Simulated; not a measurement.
# Timings for C2H8BN: PBE and PBE0

C2H8BN (SMILES BCNC) has 12 atoms, and is taken here as neutral and with spin multiplicity 1. A geometry optimisation at the PBE0-D4/STO-3G level (28 basis functions) needed 24 s, on 1 thread of an Arm Neoverse V2. Every run below took under five minutes.

Neighbour distances at the start include: C–N 1.44 to 1.51 Å, B–C 1.54 Å, N–H 1.09 Å, C–H 1.06 to 1.17 Å. Geometry optimisations, run with an electronic-structure code.
- PBE-D4 (def2-SVP, 96 functions): 64 s on 2 threads of an Arm Neoverse V1; energy −160.24844 hartree, dipole 6.38 D
- PBE0-D4 (STO-3G, 28 functions): 24 s on 1 thread of an Arm Neoverse V2; energy −158.42565 hartree, dipole 1.54 D

No ratio is drawn from the two times, since the runs differ in hardware and settings.

The PBE0-D4/STO-3G run was launched with `dft run input.yaml --threads 1 --pin off --max-ram 2048MiB --backend cpu --events-out ev --progress --plain --runs-dir out`.

Times are wall-clock times, each measured once on a shared host, where other jobs can slow it. The program was a development build of December 2026, and later builds may differ in speed. Unless noted, its times include a search for a lower state from other starts. The results hold for the settings shown, and need not be converged.
